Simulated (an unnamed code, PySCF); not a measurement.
# What CCSD(T) cost for CH5GaO2Si

CH5GaO2Si has 10 atoms, and is taken here as neutral and with spin multiplicity 1. A run at the CCSD(T)/def2-TZVPP level (253 basis functions) finished in 70 s in the unnamed code, on 4 threads of an AMD EPYC 9R45 (Zen 5).

Neighbour distances include: Ga–Si 2.38 Å, Ga–O 1.82 Å, Ga–C 2.28 Å, C–O 1.41 Å. Single points, computed with the unnamed code. Each one ran with 4 threads of an AMD EPYC 9R45 (Zen 5).

| Method | Basis | Energy (hartree) | Correlation energy (hartree) | HOMO–LUMO gap (eV) | Dipole (D) | Wall time | Notes |
| --- | --- | --- | --- | --- | --- | --- | --- |
| BLYP-D4 | def2-TZVPP (253 functions) | −2406.06119 | – | 3.86 | – | 0.90 s |  |
| revPBE-D4 | def2-TZVPP (253 functions) | −2405.78112 | – | 3.87 | – | 0.90 s |  |
| B97M-V | def2-TZVPP (253 functions) | −2405.52876 | – | 4.15 | – | 3.5 s |  |
| r²SCAN-D4 | def2-TZVPP (253 functions) | −2405.88861 | – | 4.21 | 2.86 | 1.9 s | also forces |
| HSE06-D4 | def2-TZVPP (253 functions) | −2405.42465 | – | 5.11 | – | 1.6 s |  |
| LC-ωPBE | def2-TZVPP (253 functions) | −2405.56158 | – | 10.69 | – | 1.2 s |  |
| PBE0-D4 | def2-TZVPP (253 functions) | −2405.44098 | – | 5.88 | – | 1.4 s |  |
| PBE-QIDH | def2-TZVPP (253 functions) | −2404.98526 | – | – | – | 2.4 s | 17 frozen orbitals |
| MP2 | def2-QZVPP (480 functions) | −2404.14253 | −1.29203 | – | – | 9.5 s | 17 frozen orbitals |
| RPA@PBE | def2-TZVPP (253 functions) | −2404.27696 | −1.57679 | – | – | 2.6 s | 17 frozen orbitals |
| CCSD(T) | def2-TZVPP (253 functions) | −2403.84388 | −1.05141 | – | – | 70 s | 17 frozen orbitals |

With matching settings and hardware, PBE-QIDH/def2-TZVPP took about 0.69 times as long as B97M-V/def2-TZVPP, RPA@PBE/def2-TZVPP about 0.76 times and CCSD(T)/def2-TZVPP about 20 times. A ratio under one can come from fewer iterations or a quieter host. No ratio to B97M-V/def2-TZVPP is drawn for MP2/def2-QZVPP, since the runs differ in settings.

Another geometry was used too. Neighbour distances include: Ga–Si 2.41 Å, Ga–O 1.83 Å, Ga–C 2.26 Å, C–O 1.41 Å. Single points, run with PySCF 2.14.0. Hardware for each run: 1 thread of an Intel Xeon at 2.7 GHz.

| Method | Basis | Energy (hartree) | Correlation energy (hartree) | HOMO–LUMO gap (eV) | Dipole (D) | Notes |
| --- | --- | --- | --- | --- | --- | --- |
| PBE | def2-SVP (117 functions) | −2404.78769 | – | 3.85 | 2.44 | also forces |
| HF | def2-SVP (117 functions) | −2402.20611 | – | 12.28 | 3.56 | also forces |
| PBE0 | aug-cc-pVDZ (177 functions) | −2405.33767 | – | 5.82 | 3.20 | also forces |
| B2PLYP | 6-31G* (102 functions) | −2404.94461 | – | – | – | 17 frozen orbitals |
| MP2 | aug-cc-pVDZ (177 functions) | −2403.43193 | −0.73631 | – | – | 17 frozen orbitals; also forces |

The CCSD(T)/def2-TZVPP run was launched with `dft run in.yaml --threads 4 --pin off --events-out ev --progress --plain --max-ram 10444MiB`.

Times are wall-clock times, each measured once on a shared host, where other jobs can slow it. The times of the unnamed code are those of a development build of December 2026. Unless noted, its times include a search for a lower state from other starts. Results belong to these settings; their convergence is not shown here.
